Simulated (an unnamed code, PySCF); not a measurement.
How long does CCSD(T) take for CH5GaOSi?

CH5GaOSi (SMILES [CH2]1O[SiH2][GaH]1) has 9 atoms, and is taken here as neutral and with spin multiplicity 1. A run at the CCSD(T)/def2-TZVPP level (222 basis functions) needed 56 s in the unnamed code, on 4 threads of an Intel Xeon Platinum 8175M (Skylake).

Neighbour distances include: Ga–Si 2.41 Å, Ga–C 2.03 Å, Si–O 1.67 Å, C–O 1.44 Å. Single points, computed with the unnamed code. Hardware for each run: 4 threads of an Intel Xeon Platinum 8175M (Skylake).

Method     Basis                       Energy (hartree)  Correlation energy (hartree)  HOMO–LUMO gap (eV)  Dipole (D)  Wall time  Notes
LDA        def2-TZVPP (222 functions)  −2325.61475       –                             2.84                –           1.4 s
revPBE-D4  def2-TZVPP (222 functions)  −2330.50694       –                             3.00                –           1.9 s
B97M-V     def2-TZVPP (222 functions)  −2330.25931       –                             3.23                –           6.0 s
r²SCAN-D4  def2-TZVPP (222 functions)  −2330.62574       –                             3.35                1.70        3.6 s      also forces
HSE06-D4   def2-TZVPP (222 functions)  −2330.21082       –                             4.00                –           3.2 s
PBE0-D4    def2-TZVPP (222 functions)  −2330.22420       –                             4.76                –           2.8 s
ωB97X-V    def2-TZVPP (222 functions)  −2330.46357       –                             8.90                –           7.0 s
B2PLYP     def2-TZVPP (222 functions)  −2330.14967       –                             –                   –           4.6 s      16 frozen orbitals
MP2        def2-QZVPP (423 functions)  −2328.95253       −1.03781                      –                   –           18 s       16 frozen orbitals
RPA@PBE    def2-TZVPP (222 functions)  −2329.01802       −1.22916                      –                   –           4.0 s      16 frozen orbitals
CCSD(T)    def2-TZVPP (222 functions)  −2328.67067       −0.81063                      –                   –           56 s       16 frozen orbitals

On like hardware and at like settings, B2PLYP/def2-TZVPP took about 3.4 times as long as LDA/def2-TZVPP, RPA@PBE/def2-TZVPP about 2.9 times and CCSD(T)/def2-TZVPP about 41 times. No ratio to LDA/def2-TZVPP is drawn for r²SCAN-D4/def2-TZVPP or MP2/def2-QZVPP, since the runs differ in settings.

Another geometry was used too. Neighbour distances include: Ga–Si 2.48 Å, Ga–C 2.16 Å, Si–O 1.63 Å, C–O 1.41 Å. Single points, computed with PySCF 2.14.0. Hardware for each run: 1 thread of an Arm Neoverse V1.

Method    Basis                          Energy (hartree)  Correlation energy (hartree)  HOMO–LUMO gap (eV)  Notes
MP2       ccECP-cc-pVTZ (186 functions)  −30.53357         −0.60477                      –                   core potential
G₀W₀@PBE  cc-pVDZ (98 functions)         –                 –                             7.59

The GW gap is that between quasiparticle levels.

The CCSD(T)/def2-TZVPP run was launched with:
    dft run in.yaml --threads 4 --pin off --events-out ev --progress --plain --max-ram 10444MiB

Times are wall-clock times, each measured once on a host shared with other jobs, which makes it rough. The unnamed code was a development build of December 2026, and later builds may differ in speed. Unless noted, its times include a search for a lower state from other starts. The results hold for the settings shown, and need not be converged.
